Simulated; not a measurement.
# How long does r²SCAN take for CH6BNaOSi?

CH6BNaOSi (SMILES BO[SiH](C)[Na]) has 11 atoms, and is taken here as neutral and with spin multiplicity 1. A run at the r²SCAN-D4/def2-SVP level (105 basis functions) needed 2.5 s, on 2 threads of an Arm Neoverse V1.

Neighbour distances include: Na–Si 2.74 Å, Si–O 1.69 Å, Si–C 1.91 Å, B–O 1.29 Å. Single points, computed with an electronic-structure code. Hardware for each run: 2 threads of an Arm Neoverse V1.

| Method | Basis | Energy (hartree) | Wall time | Notes |
| --- | --- | --- | --- | --- |
| r²SCAN-D4 | def2-SVP (105 functions) | −593.23656 | 2.5 s | no search from other starts |
| HF | STO-3G (39 functions) | −584.63342 | 0.16 s |  |

No cost ratio is given, since the runs differ in settings.

The r²SCAN-D4/def2-SVP run was launched with `dft run input.yaml --threads 2 --pin off --max-ram 4350MiB --events-out events.jsonl --progress --plain --runs-dir runs`.

Each time is the wall time of a single run on a shared host, where other jobs can slow it. The program was a development build of December 2026, and later builds may differ in speed. Unless noted, its times include a search for a lower state from other starts. Results belong to these settings; their convergence is not shown here.
